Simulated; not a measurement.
The cost of calculations on GeH4O

GeH4O has 6 atoms, and is taken here with a charge of −1 and with spin multiplicity 2. A run at the CCSD(T)/def2-TZVPD level (130 basis functions) took 33 s, on 4 threads of an Arm Neoverse V2, building on an earlier run. Every run below took under a minute.

Neighbour distances: Ge–O 1.81 Å, Ge–H 1.54 to 1.55 Å, O–H 0.97 Å. Single points, run with an electronic-structure code. Settings: unrestricted. Each run used 4 threads of an Arm Neoverse V2.

Method     Basis                       Energy (hartree)  Correlation energy (hartree)  Wall time  Notes
PBE-D4     def2-TZVPD (130 functions)  −2154.24212       –                             1.8 s      no search from other starts; started from an earlier run
r²SCAN-D4  def2-TZVPD (130 functions)  −2154.59067       –                             3.6 s      no search from other starts; started from an earlier run
PBE0-D4    def2-TZVPD (130 functions)  −2154.29350       –                             3.2 s
B2GP-PLYP  def2-SVP (66 functions)     −2153.60374       –                             0.90 s     10 frozen orbitals; no search from other starts
CCSD(T)    def2-TZVPD (130 functions)  −2153.10067       −0.55866                      33 s       10 frozen orbitals; no search from other starts; started from an earlier run

No ratio to PBE-D4/def2-TZVPD is drawn for the higher levels, because of different settings or a start from an earlier run. The highest filled level lies above zero in at least one run, where the extra charge is then held only by the finite basis.

The CCSD(T)/def2-TZVPD run was launched with:
    dft run in.yaml --threads 4 --pin off --events-out ev --progress --plain --max-ram 3916MiB

Times are wall-clock times, each measured once on a host shared with other jobs, which makes it rough. The times of the program are those of a development build of December 2026. Unless noted, its times include a search for a lower state from other starts. Results belong to these settings; their convergence is not shown here.
